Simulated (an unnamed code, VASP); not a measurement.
# The cost of calculations on Al3BSb4

The system is a crystal of composition Al3BSb4. A run at the HSE06 level (8 atoms, 4×4×2 k mesh) finished in 2.0 min in the unnamed code, on 4 threads of an Arm Neoverse V1.

Cell: 8 atoms, space group P-4m2, edges of 4.184, 4.184 and 12.112 Å, angles of 90°, 26.51 Å³ per atom. Single points with forces, stress and bands on a path, run with the unnamed code. Settings: no spin polarisation. Each one ran with 4 threads of an Arm Neoverse V1.
- PBE (plane waves to 420 eV with PAW; 6×6×2 mesh): 18 s; gap 0.23 eV, pressure 1.2 GPa, largest force 0.119 eV/Å
- r²SCAN (plane waves to 500 eV with PAW; 6×6×2 mesh): 12 s; gap 0.40 eV, pressure 0.0 GPa, largest force 0.003 eV/Å
- HSE06 (plane waves to 420 eV with PAW; 4×4×2 mesh): 2.0 min; gap 0.79 eV, pressure −0.4 GPa, largest force 0.091 eV/Å
- PBE0 (plane waves to 420 eV with PAW; 4×4×2 mesh): 2.0 min; gap 1.44 eV, pressure −0.5 GPa, largest force 0.087 eV/Å

No ratio to PBE is drawn for r²SCAN, HSE06 or PBE0, since the runs differ in settings.

Starting cell: 8 atoms, space group P-4m2, edges of 4.212, 4.212 and 12.185 Å, angles of 90°, 27.03 Å³ per atom. Relaxation of cell and atoms, computed with VASP 6.6.1. Settings: plane waves to 550 eV with PAW (Al, B, Sb); a 6×6×2 k mesh; no spin polarisation. r²SCAN result: relaxed volume 26.60 Å³/atom, gap 0.39 eV.

The HSE06 run was launched with `dft run input.yaml --threads 4 --pin off --max-ram 6451MiB --backend cpu --events-out ev --progress --plain --runs-dir out`.

Each time is the wall time of a single run on a shared host, where other jobs can slow it. The times of the unnamed code are those of a development build of December 2026. Gaps are read on the k mesh, which can miss the band edges. Results belong to these settings; their convergence is not shown here.
